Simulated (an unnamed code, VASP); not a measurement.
# How long does r²SCAN take for YbGa2Al2?

The system is a periodic cell of composition YbGa2Al2. A run at the r²SCAN level (25 atoms, 3×3×3 k mesh) needed 17 s in the unnamed code, on 8 threads of an Arm Neoverse V1.

Cell: 25 atoms, space group I4/mmm, edges of 8.564 Å, angles of 101°, 113.9° and 113.9°, 19.03 Å³ per atom. Single point with forces and stress, run with the unnamed code. Settings: plane waves to 500 eV with PAW; a 3×3×3 k mesh; no spin polarisation. r²SCAN took 17 s on 8 threads of an Arm Neoverse V1. Result: no gap, pressure 0.0 GPa, largest force 0.008 eV/Å.

Another cell: 25 atoms, space group I4/mmm, edges of 8.526 Å, angles of 100.4°, 114.2° and 114.2°, 18.73 Å³ per atom. Single point with forces and stress, computed with VASP 6.6.1. Settings: plane waves to 600 eV with PAW (Al, Ga_d, Yb); a 3×3×3 k mesh; no spin polarisation; PBEsol. Result: no gap, pressure −0.2 GPa, largest force 0.029 eV/Å.

The r²SCAN run was launched with `dft run input.yaml --threads 8 --pin off --max-ram 14336MiB --backend cpu --events-out ev --progress --plain --runs-dir out`.

Each time is the wall time of a single run on a shared host, where other jobs can slow it. The unnamed code was a development build of December 2026, and later builds may differ in speed. Results belong to these settings; their convergence is not shown here.
